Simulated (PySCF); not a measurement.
# How long does PBE0 take for C6H13S?

C6H13S (SMILES CC(C)CC(C)[S-]) has 20 atoms, and is taken here with a charge of −1 and with spin multiplicity 1. An NMR calculation at the PBE0/pcSseg-1 level (191 basis functions) finished in 31 s in PySCF, on 1 thread of an Arm Neoverse V1. Every run below took under a minute.

Neighbour distances: C–S 1.81 Å, C–C 1.53 to 1.54 Å, C–H 1.09 to 1.10 Å. NMR calculations with field gradients and a triplet excitation, computed with PySCF 2.14.0 (with in-house routines). Settings: density fitting. Each one ran with 1 thread of an Arm Neoverse V1.

| Method | Basis | Mean C shielding (ppm) | Mean H shielding (ppm) | HOMO–LUMO gap (eV) | Wall time |
| --- | --- | --- | --- | --- | --- |
| BLYP | MINI (52 functions) | 183.7 | 30.03 | 4.92 | 10 s |
| PBE0 | pcSseg-1 (191 functions) | 150.4 | 30.47 | 4.67 | 31 s |

No ratio is drawn from the two times, since the runs differ in settings.

Each time is the wall time of a single run on a host shared with other jobs, which makes it rough. The results hold for the settings shown, and need not be converged.
